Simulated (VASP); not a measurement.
# The cost of calculations on La2Cu2Se2O

The system is a supercell of composition La2Cu2Se2O. A run at the r²SCAN+U level (7 atoms, 4×4×2 shifted k mesh) took 16 min in VASP, with 1 MPI rank on an Intel Xeon.

Cell: 7 atoms, edges of 4.131, 4.186 and 9.006 Å, angles of 88.7°, 87.4° and 90.8°, 22.22 Å³ per atom. Single points with forces, stress and populations, run with VASP 6.6.1. Settings: a 4×4×2 shifted k mesh; spin-polarised.
- PBE (plane waves to 520 eV with PAW (Cu, La, O, Se)): 5.4 min with 1 MPI rank on an AMD EPYC (Zen 5); gap 0.05 eV, pressure 1.6 GPa, largest force 4.197 eV/Å
- r²SCAN+U (plane waves to 580 eV with PAW (Cu, La, O, Se); U = 3.7 eV on Cu): 16 min with 1 MPI rank on an Intel Xeon; gap 0.17 eV, pressure 0.1 GPa, largest force 3.929 eV/Å

No cost ratio is given, since the runs differ in hardware and settings. The forces show that the atoms are well away from equilibrium. The time of r²SCAN+U includes a first step with PBE, which took 5.8 min.

Each step of the r²SCAN+U run was launched with `mpirun -np 1 vasp_std > vasp.out`.

Times are wall-clock times, each measured once on a shared host, where other jobs can slow it. Gaps lie between the cell's highest filled and lowest empty level on the k mesh. The results hold for the settings shown, and need not be converged.
